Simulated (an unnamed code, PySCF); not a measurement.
WCl5: results and run times by method

WCl5 has 6 atoms, and is taken here as neutral and with spin multiplicity 2. A run at the CCSD(T)/def2-SVP level (122 basis functions) finished in 52 s in the unnamed code, on 4 threads of an Arm Neoverse V2, building on an earlier run.

Neighbour distances: W–Cl 2.26 to 2.34 Å. Single points, run with the unnamed code. Settings: unrestricted; no search from other starts; core potential; started from an earlier run. Each run used 4 threads of an Arm Neoverse V2.

Method     Basis                      Energy (hartree)  Correlation energy (hartree)  Wall time  Notes
PBE-D4     def2-TZVP (225 functions)  −2367.52316       –                             13 s
r²SCAN-D4  def2-TZVP (225 functions)  −2368.29606       –                             37 s
HF         def2-TZVP (225 functions)  −2364.15190       –                             19 s
PBE0-D4    def2-TZVP (225 functions)  −2367.63546       –                             26 s
B2PLYP     def2-TZVP (225 functions)  −2367.59823       –                             20 s       25 frozen orbitals
MP2        def2-TZVP (225 functions)  −2365.48336       −1.33145                      8.5 s      25 frozen orbitals
RPA@PBE    def2-TZVP (225 functions)  −2366.11340       −2.07500                      14 s       25 frozen orbitals
CCSD(T)    def2-SVP (122 functions)   −2364.40130       −1.06361                      52 s       25 frozen orbitals

No ratio to PBE-D4/def2-TZVP is drawn for the higher levels, because of different settings or a start from an earlier run.

Another geometry was used too. Neighbour distances: W–Cl 2.19 to 2.28 Å. Single points, computed with PySCF 2.14.0. Settings: def2-TZVPP (266 functions); unrestricted; density fitting; core potential. Each one ran with 2 threads of an Intel Xeon 6975P-C (Granite Rapids).

Method   Energy (hartree)  Correlation energy (hartree)  Dipole (D)  Notes
PBE-D4   −2367.52378       –                             1.78
ωB97M-V  −2368.18615       –                             1.95
B2PLYP   −2367.61692       –                             –           26 frozen orbitals
MP2      −2365.54465       −1.38904                      –           26 frozen orbitals

The CCSD(T)/def2-SVP run was launched with:
    dft run in.yaml --threads 4 --pin off --events-out ev --progress --plain --max-ram 4787MiB

Each time is the wall time of a single run on a host shared with other jobs, which makes it rough. The unnamed code was a development build of December 2026, and later builds may differ in speed. Results belong to these settings; their convergence is not shown here.
